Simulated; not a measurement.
# How long does CCSD(T) take for C3H4Mg?

C3H4Mg (SMILES CC#[C][MgH]) has 8 atoms, and is taken here as neutral and with spin multiplicity 1. A run at the CCSD(T)/def2-TZVP level (149 basis functions) took 44 s, on 2 threads of an Intel Xeon at 2.5 GHz (Skylake/Cascade Lake). Every run below took under a minute.

Neighbour distances: Mg–C 2.02 Å, C–C 1.22 to 1.46 Å, Mg–H 1.69 Å, C–H 1.09 Å. Single points, run with an electronic-structure code. Hardware for each run: 2 threads of an Intel Xeon at 2.5 GHz (Skylake/Cascade Lake).

| Method | Basis | Energy (hartree) | Correlation energy (hartree) | HOMO–LUMO gap (eV) | Dipole (D) | Wall time | Notes |
| --- | --- | --- | --- | --- | --- | --- | --- |
| PBE0 | def2-TZVPD (182 functions) | −316.52023 | – | 6.56 | 1.03 | 7.8 s | also forces |
| CCSD(T) | def2-TZVP (149 functions) | −316.24713 | −0.72324 | – | – | 44 s | 4 frozen orbitals |

No ratio is drawn from the two times, since the runs differ in settings.

Another geometry was used too. Neighbour distances: Mg–C 2.05 Å, C–C 1.21 to 1.46 Å, Mg–H 1.62 Å, C–H 1.09 Å. Single point, computed with an electronic-structure code. Settings: def2-SVP (80 functions); no search from other starts. r²SCAN-D4 took 2.5 s on 2 threads of an Intel Xeon at 2.5 GHz (Skylake/Cascade Lake). Result: energy −316.47106 hartree, HOMO–LUMO gap 5.40 eV.

The CCSD(T)/def2-TZVP run was launched with `dft run input.yaml --threads 2 --pin off --max-ram 4350MiB --events-out events.jsonl --progress --plain --runs-dir runs`.

Each time is the wall time of a single run on a shared host, where other jobs can slow it. The program was a development build of December 2026, and later builds may differ in speed. Unless noted, its times include a search for a lower state from other starts. Results belong to these settings; their convergence is not shown here.
